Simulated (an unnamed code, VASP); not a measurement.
La2GaP3: results and run times by method

The system is a crystal of composition La2GaP3. A relaxation of cell and atoms at the r²SCAN+rVV10 level (6 atoms, 4×4×6 k mesh) took 1.7 min in the unnamed code, on 2 threads of an AMD EPYC 7R13 (Zen 3).

Starting cell: 6 atoms, space group C2/m, edges of 6.769, 6.769 and 4.062 Å, angles of 102.4°, 102.4° and 53.1°, 24.06 Å³ per atom. Relaxation of cell and atoms, run with the unnamed code. Settings: plane waves to 500 eV with PAW; a 4×4×6 k mesh; no spin polarisation. r²SCAN+rVV10 took 1.7 min on 2 threads of an AMD EPYC 7R13 (Zen 3). Result: relaxed volume 24.82 Å³/atom, gap 0.29 eV.

The cell is the same as at the start above. Single point with forces and stress, computed with VASP 6.6.1. Settings: plane waves to 520 eV with PAW (Ga_d, La, P); a 4×4×6 k mesh; no spin polarisation; PBEsol. Result: no gap, pressure 0.0 GPa, largest force 0.008 eV/Å.

The r²SCAN+rVV10 run was launched with:
    dft run input.yaml --threads 2 --pin off --max-ram 18432MiB --backend cpu --events-out ev --progress --plain --runs-dir out

Times are wall-clock times, each measured once on a host shared with other jobs, which makes it rough. The times of the unnamed code are those of a development build of December 2026. Gaps are read on the k mesh, which can miss the band edges. The results hold for the settings shown, and need not be converged.
